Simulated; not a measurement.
Al2Sb2 at 9 levels of theory: results, times and hardware

Al2Sb2 has 4 atoms, and is taken here with a charge of +1 and with spin multiplicity 2. A run at the CCSD(T)/def2-TZVP level (174 basis functions) needed 3.8 min, on 4 threads of an Arm Neoverse V2, building on an earlier run. Every run below took under five minutes.

Neighbour distances: Sb–Sb 2.68 Å, Al–Sb 2.67 to 3.20 Å, Al–Al 2.65 Å. Single points, run with an electronic-structure code. Settings: unrestricted. Each run used 4 threads of an Arm Neoverse V2.

Method     Basis                       Energy (hartree)  Correlation energy (hartree)  Wall time  Notes
PBE-D4     def2-TZVP (174 functions)   −964.92400        –                             4.0 s      no search from other starts; core potential; started from an earlier run
B97M-V     def2-TZVP (174 functions)   −965.04588        –                             17 s       no search from other starts; core potential; started from an earlier run
r²SCAN-D4  def2-TZVP (174 functions)   −965.31084        –                             21 s       no search from other starts; core potential; started from an earlier run
HF         STO-3G (72 functions)       −12980.68570      –                             2.1 s      no search from other starts
B3LYP-D4   def2-TZVP (174 functions)   −965.38933        –                             6.5 s      no search from other starts; core potential; started from an earlier run
PBE0-D4    def2-TZVP (174 functions)   −964.97310        –                             14 s       no search from other starts; core potential; started from an earlier run; also forces
PBE-QIDH   def2-mTZVP (116 functions)  −964.21121        –                             35 s       18 frozen orbitals; core potential; also forces
RPA@PBE    def2-TZVP (174 functions)   −963.23041        −1.10952                      7.5 s      18 frozen orbitals; no search from other starts; core potential; started from an earlier run
CCSD(T)    def2-TZVP (174 functions)   −962.97760        −0.79113                      3.8 min    18 frozen orbitals; no search from other starts; core potential; started from an earlier run

No ratio to PBE-D4/def2-TZVP is drawn for the higher levels, because of different settings or a start from an earlier run. ⟨S²⟩ of the unrestricted determinant reaches 1.76, against 0.75 for a pure spin state. The T1 diagnostic reaches 0.050, so coupled cluster is less dependable here than usual.

The CCSD(T)/def2-TZVP run was launched with:
    dft run in.yaml --threads 4 --pin off --events-out ev --progress --plain --max-ram 4787MiB

Each time is the wall time of a single run on a shared host, where other jobs can slow it. The times of the program are those of a development build of December 2026. Unless noted, its times include a search for a lower state from other starts. The results hold for the settings shown, and need not be converged.
